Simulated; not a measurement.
MgSi31: results and run times by method

The system is a supercell of composition MgSi31 with a charge of +2 per cell. A run at the HSE06 level (32 atoms, 1×1×1 shifted k mesh) needed 36 s, on one NVIDIA H100 GPU and 2 threads of an AMD EPYC 7R13 (Zen 3), building on an earlier run. Every run below took under a minute.

Cell: 32 atoms, edges of 9.474 Å, angles of 109.5°, 20.46 Å³ per atom. Single points with forces, computed with an electronic-structure code. Settings: a 1×1×1 shifted k mesh; spin-polarised; total moment held. Each run used one NVIDIA H100 GPU and 2 threads of an AMD EPYC 7R13 (Zen 3).

Method  Basis                         Gap (eV)  Largest force (eV/Å)  Net moment (μB)  Wall time  Notes
PBE     PAW (an earlier set), 550 eV  0.20      0.010                 2.00             5.6 s
r²SCAN  PAW (an earlier set), 500 eV  0.35      0.047                 2.00             14 s
HSE06   PAW (an earlier set), 420 eV  –         0.175                 –                36 s       started from an earlier run; also populations, field gradients and analysis of states

No ratio to PBE is drawn for r²SCAN or HSE06, since the runs differ in settings. At one k point in this cell, the results of HSE06 may be off.

Each time is the wall time of a single run on a host shared with other jobs, which makes it rough. Other jobs may have used the GPU too. The times of the program are those of a development build of December 2026. With spin, its times can include a search for a lower state. Gaps lie between the cell's highest filled and lowest empty level on the k mesh. The 1×1×1 mesh is coarse, and a denser one would cost more. Results belong to these settings; their convergence is not shown here.
